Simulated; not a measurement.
# The cost of calculations on BSiH3O2

BSiH3O2 has 7 atoms, and is taken here as neutral and with spin multiplicity 1. A run at the CCSD(T)/def2-TZVPP level (177 basis functions) needed 20 s, on 2 threads of an Intel Xeon Platinum 8559C (Emerald Rapids).

Neighbour distances include: Si–O 1.67 Å, B–Si 1.94 Å, B–O 1.31 Å, Si–H 1.49 Å. Single points, run with an electronic-structure code. Settings: def2-TZVPP (177 functions). Each one ran with 2 threads of an Intel Xeon Platinum 8559C (Emerald Rapids).
- PBE-D4: 1.0 s; energy −466.33639 hartree
- r²SCAN-D4: 1.7 s; energy −466.56144 hartree
- B3LYP-D4: 1.4 s; energy −466.71246 hartree
- PBE0-D4: 1.2 s; energy −466.36018 hartree, HOMO–LUMO gap 3.76 eV
- ωB97M-V: 4.0 s; energy −466.59891 hartree
- CCSD(T) (8 frozen orbitals): 20 s; energy −465.90677 hartree, correlation energy −0.74002 hartree

With matching settings and hardware, r²SCAN-D4 took about 1.7 times as long as PBE-D4, ωB97M-V about 4.0 times and CCSD(T) about 20 times.

The CCSD(T) run was launched with `dft run in.yaml --threads 2 --pin off --events-out ev --progress --plain --max-ram 4352MiB`.

Each time is the wall time of a single run on a host shared with other jobs, which makes it rough. The program was a development build of December 2026, and later builds may differ in speed. Unless noted, its times include a search for a lower state from other starts. Results belong to these settings; their convergence is not shown here.
